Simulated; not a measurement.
C5H8OSi2: results and run times by method

C5H8OSi2 (SMILES O=CC1=CC=C[SiH]1[SiH3]) has 16 atoms, and is taken here as neutral and with spin multiplicity 1. A run at the CCSD(T)/def2-SVP level (160 basis functions) needed 2.1 min, on 2 threads of an Intel Xeon at 2.5 GHz (Skylake/Cascade Lake). Every run below took under five minutes.

Neighbour distances include: Si–Si 2.35 Å, Si–C 1.88 to 1.89 Å, C–O 1.21 Å, C–C 1.36 to 1.47 Å. Single points, computed with an electronic-structure code. Each one ran with 2 threads of an Intel Xeon at 2.5 GHz (Skylake/Cascade Lake).

Method   Basis                       Energy (hartree)  Correlation energy (hartree)  Wall time  Notes
MP2      def2-TZVPP (382 functions)  −848.05899        −1.25158                      58 s       16 frozen orbitals
CCSD(T)  def2-SVP (160 functions)    −847.43300        −1.13346                      2.1 min    16 frozen orbitals

No ratio is drawn from the two times, since the runs differ in settings.

Another geometry was used too. Neighbour distances include: Si–Si 2.32 Å, Si–C 1.89 Å, C–O 1.21 Å, C–C 1.34 to 1.44 Å. Single point, computed with an electronic-structure code. Settings: def2-SVP (160 functions); no search from other starts. r²SCAN-D4 took 7.8 s on 2 threads of an Intel Xeon at 2.5 GHz (Skylake/Cascade Lake). Result: energy −848.92154 hartree, HOMO–LUMO gap 2.69 eV.

The CCSD(T)/def2-SVP run was launched with:
    dft run input.yaml --threads 2 --pin off --max-ram 5220MiB --events-out events.jsonl --progress --plain --runs-dir runs

Each time is the wall time of a single run on a host shared with other jobs, which makes it rough. The times of the program are those of a development build of December 2026. Unless noted, its times include a search for a lower state from other starts. The results hold for the settings shown, and need not be converged.
